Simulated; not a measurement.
How long does CCSD(T) take for C3H5NO?

C3H5NO (SMILES COC#CN) has 10 atoms, and is taken here as neutral and with spin multiplicity 1. A run at the CCSD(T)/def2-TZVPP level (225 basis functions) finished in 2.3 min, on 2 threads of an Arm Neoverse V2.

Neighbour distances include: C–O 1.30 to 1.43 Å, C–N 1.35 Å, C–C 1.20 Å, N–H 1.01 Å. Single points, computed with an electronic-structure code. Hardware for each run: 2 threads of an Arm Neoverse V2.

Method     Basis                       Energy (hartree)  Correlation energy (hartree)  HOMO–LUMO gap (eV)  Dipole (D)  Wall time  Notes
BLYP-D4    def2-TZVPP (225 functions)  −247.23576        –                             4.77                –           2.3 s
revPBE-D4  def2-TZVPP (225 functions)  −247.24503        –                             4.94                –           2.2 s
B97M-V     def2-TZVPP (225 functions)  −247.26181        –                             5.48                –           9.5 s
r²SCAN-D4  def2-TZVPP (225 functions)  −247.15555        –                             5.97                0.68        4.8 s      also forces
HSE06-D4   def2-TZVPP (225 functions)  −247.00113        –                             6.28                –           3.1 s
PBE0-D4    def2-TZVPP (225 functions)  −247.01423        –                             7.05                –           2.5 s
ωB97X-V    def2-TZVPP (225 functions)  −247.21467        –                             11.26               –           8.0 s
PBE-QIDH   def2-TZVPP (225 functions)  −246.96786        –                             –                   –           6.0 s      5 frozen orbitals
MP2        def2-QZVPP (435 functions)  −246.81131        −0.97931                      –                   –           22 s       5 frozen orbitals
RPA@PBE    def2-TZVPP (225 functions)  −247.21387        −1.44525                      –                   –           6.0 s      5 frozen orbitals
CCSD(T)    def2-TZVPP (225 functions)  −246.80030        −0.97942                      –                   –           2.3 min    5 frozen orbitals

On like hardware and at like settings, PBE-QIDH/def2-TZVPP took about 2.6 times as long as BLYP-D4/def2-TZVPP, RPA@PBE/def2-TZVPP about 2.6 times and CCSD(T)/def2-TZVPP about 59 times. No ratio to BLYP-D4/def2-TZVPP is drawn for r²SCAN-D4/def2-TZVPP or MP2/def2-QZVPP, since the runs differ in settings.

The CCSD(T)/def2-TZVPP run was launched with:
    dft run in.yaml --threads 2 --pin off --events-out ev --progress --plain --max-ram 4352MiB

Each time is the wall time of a single run on a host shared with other jobs, which makes it rough. The times of the program are those of a development build of December 2026. Unless noted, its times include a search for a lower state from other starts. Results belong to these settings; their convergence is not shown here.
